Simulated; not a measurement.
# C2H2LiP: results and run times by method

C2H2LiP has 6 atoms, and is taken here with a charge of +1 and with spin multiplicity 2. A run at the CCSD(T)/def2-SVP level (65 basis functions) finished in 2.0 s, on 2 threads of an Arm Neoverse V2. Every run below took under ten seconds.

Neighbour distances: C–P 1.80 Å, Li–P 2.52 Å, C–C 1.31 Å, C–H 1.08 Å. Single points, run with an electronic-structure code. Settings: unrestricted. Hardware for each run: 2 threads of an Arm Neoverse V2.

| Method | Basis | Energy (hartree) | Correlation energy (hartree) | Wall time | Notes |
| --- | --- | --- | --- | --- | --- |
| MP2 | def2-TZVPP (151 functions) | −425.32295 | −0.46203 | 1.9 s | 7 frozen orbitals |
| CCSD(T) | def2-SVP (65 functions) | −425.04617 | −0.39867 | 2.0 s | 7 frozen orbitals |

No cost ratio is given, since the runs differ in settings.

Another geometry was used too. Neighbour distances: C–P 1.80 Å, Li–P 2.46 Å, C–C 1.32 Å, C–H 1.07 Å. Single point, computed with an electronic-structure code. Settings: def2-SVP (65 functions); unrestricted; no search from other starts. r²SCAN-D4 took 1.5 s on 2 threads of an Arm Neoverse V2. Result: energy −425.73881 hartree.

The CCSD(T)/def2-SVP run was launched with `dft run input.yaml --threads 2 --pin off --max-ram 4350MiB --events-out events.jsonl --progress --plain --runs-dir runs`.

Times are wall-clock times, each measured once on a host shared with other jobs, which makes it rough. The times of the program are those of a development build of December 2026. Unless noted, its times include a search for a lower state from other starts. The results hold for the settings shown, and need not be converged.
